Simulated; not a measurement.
What PBE and PBE0 cost for C5HO5W

C5HO5W has 12 atoms, and is taken here as neutral and with spin multiplicity 2. A run at the PBE0-D4/def2-SVP level (177 basis functions) finished in 18 s, on 4 threads of an Intel Xeon Platinum 8175M (Skylake).

Neighbour distances: W–C 2.02 to 2.05 Å, C–O 1.17 to 1.18 Å, W–H 1.84 Å. Single points, computed with an electronic-structure code. Settings: def2-SVP (177 functions); unrestricted; no search from other starts; core potential. Hardware for each run: 4 threads of an Intel Xeon Platinum 8175M (Skylake).

Method     Energy (hartree)  Wall time  Notes
PBE-D4     −633.44311        8.0 s      started from an earlier run
r²SCAN-D4  −633.71934        23 s       started from an earlier run
PBE0-D4    −633.33341        18 s

No ratio to PBE-D4 is drawn for r²SCAN-D4 or PBE0-D4, because of different settings or a start from an earlier run.

The PBE0-D4 run was launched with:
    dft run in.yaml --threads 4 --pin off --events-out ev --progress --plain --max-ram 4787MiB

Times are wall-clock times, each measured once on a host shared with other jobs, which makes it rough. The times of the program are those of a development build of December 2026. The results hold for the settings shown, and need not be converged.
